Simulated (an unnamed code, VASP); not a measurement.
# PtTl2Sb2 at 2 levels of theory: results, times and hardware

The system is a crystal of composition PtTl2Sb2. A relaxation of cell and atoms at the r²SCAN+rVV10 level (10 atoms, 4×4×4 k mesh) needed 3.8 min in the unnamed code, on 4 threads of an Arm Neoverse V1.

Starting cell: 10 atoms, space group Ibam, edges of 6.276, 6.015 and 8.330 Å, angles of 111.2°, 112.1° and 90°, 26.83 Å³ per atom. Relaxation of cell and atoms, run with the unnamed code. Settings: plane waves to 500 eV with PAW; a 4×4×4 k mesh; no spin polarisation. r²SCAN+rVV10 took 3.8 min on 4 threads of an Arm Neoverse V1. Result: relaxed volume 27.78 Å³/atom, no gap.

The cell is the same as at the start above. Single point with forces and stress, computed with VASP 6.6.1. Settings: plane waves to 500 eV with PAW (Pt, Sb, Tl_d); a 4×4×4 k mesh; no spin polarisation; PBEsol. Result: no gap, pressure −0.1 GPa, largest force 0.024 eV/Å.

The r²SCAN+rVV10 run was launched with `dft run input.yaml --threads 4 --pin off --max-ram 4608MiB --backend cpu --events-out ev --progress --plain --runs-dir out`.

Times are wall-clock times, each measured once on a shared host, where other jobs can slow it. The unnamed code was a development build of December 2026, and later builds may differ in speed. The results hold for the settings shown, and need not be converged.
